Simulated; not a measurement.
What PBEsol and r²SCAN cost for Cs2MgH4

The system is a crystal of composition Cs2MgH4. A relaxation of cell and atoms at the r²SCAN+rVV10 level (7 atoms, 6×6×6 k mesh) took 2.4 min, on 4 threads of an Arm Neoverse V2. Every run below took under five minutes.

Starting cell: 7 atoms, space group I-4, edges of 7.836 Å, angles of 136.5°, 136.5° and 63.2°, 32.16 Å³ per atom. Relaxation of cell and atoms, computed with an electronic-structure code. Settings: plane waves to 500 eV with PAW; a 6×6×6 k mesh; no spin polarisation. r²SCAN+rVV10 took 2.4 min on 4 threads of an Arm Neoverse V2. Result: relaxed volume 32.39 Å³/atom, gap 3.38 eV.

Starting cell: 7 atoms, space group P1, edges of 7.665, 7.797 and 7.745 Å, angles of 135°, 135.8° and 64.3°, 32.25 Å³ per atom. Relaxation of cell and atoms, computed with an electronic-structure code. Settings: plane waves to 420 eV with PAW; a 4×4×4 k mesh; no spin polarisation. PBEsol took 2.0 min on 4 threads of an Arm Neoverse V2. Result: relaxed volume 23.74 Å³/atom, gap 3.13 eV.

The r²SCAN+rVV10 run was launched with:
    dft run input.yaml --threads 4 --pin off --max-ram 4608MiB --backend cpu --events-out ev --progress --plain --runs-dir out

Times are wall-clock times, each measured once on a shared host, where other jobs can slow it. The program was a development build of December 2026, and later builds may differ in speed. Gaps are read on the k mesh, which can miss the band edges. The results hold for the settings shown, and need not be converged.
